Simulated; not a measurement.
# How long does HSE06 take for SrSi11HO24?

The system is a supercell of composition SrSi11HO24 with a charge of −1 per cell. A run at the HSE06 level (37 atoms, 1×1×1 shifted k mesh) took 25 s, on 8 threads of an Arm Neoverse V1, building on an earlier run.

Cell: 37 atoms, edges of 7.454, 7.454 and 10.042 Å, angles of 70.3°, 70.3° and 71.4°, 13.00 Å³ per atom. Single points with forces, run with an electronic-structure code. Settings: a 1×1×1 shifted k mesh; no spin polarisation. Each one ran with 8 threads of an Arm Neoverse V1.

| Method | Basis | Gap (eV) | Largest force (eV/Å) | Wall time | Notes |
| --- | --- | --- | --- | --- | --- |
| PBE | PAW (an earlier set), 550 eV | 4.93 | 0.031 | 5.0 s |  |
| r²SCAN | PAW (an earlier set), 500 eV | 5.49 | 0.552 | 6.6 s |  |
| HSE06 | PAW (an earlier set), 420 eV | 6.65 | 0.716 | 25 s | started from an earlier run; also populations and analysis of states |

No ratio to PBE is drawn for r²SCAN or HSE06, since the runs differ in settings.

The HSE06 run was launched with `dft run input.yaml --threads 8 --pin off --max-ram 19783MiB --backend cpu --events-out ev --progress --plain --runs-dir out`.

Each time is the wall time of a single run on a shared host, where other jobs can slow it. The times of the program are those of a development build of December 2026. Gaps lie between the cell's highest filled and lowest empty level on the k mesh. The 1×1×1 mesh is coarse, and a denser one would cost more. Results belong to these settings; their convergence is not shown here.
